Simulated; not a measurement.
# How long does PBE0 take for GeSi9H16?

GeSi9H16 has 26 atoms, and is taken here as neutral and with spin multiplicity 3, which need not be its ground state. A run at the PBE0-D4/def2-SVP level (274 basis functions) needed 94 s, on 4 threads of an Arm Neoverse V1. Every run below took under five minutes.

Neighbour distances: Ge–Si 2.39 Å, Si–Si 2.35 Å, Ge–H 1.54 Å, Si–H 1.50 Å. Single points, run with an electronic-structure code. Settings: def2-SVP (274 functions); unrestricted; no search from other starts. Each run used 4 threads of an Arm Neoverse V1.
- PBE-D4 (started from an earlier run): 81 s; energy −4689.25852 hartree
- PBE0-D4: 94 s; energy −4689.56772 hartree

No cost ratio is given, since the runs differ in settings.

The PBE0-D4 run was launched with `dft run in.yaml --threads 4 --pin off --events-out ev --progress --plain --max-ram 6963MiB`.

Times are wall-clock times, each measured once on a shared host, where other jobs can slow it. The times of the program are those of a development build of December 2026. The results hold for the settings shown, and need not be converged.
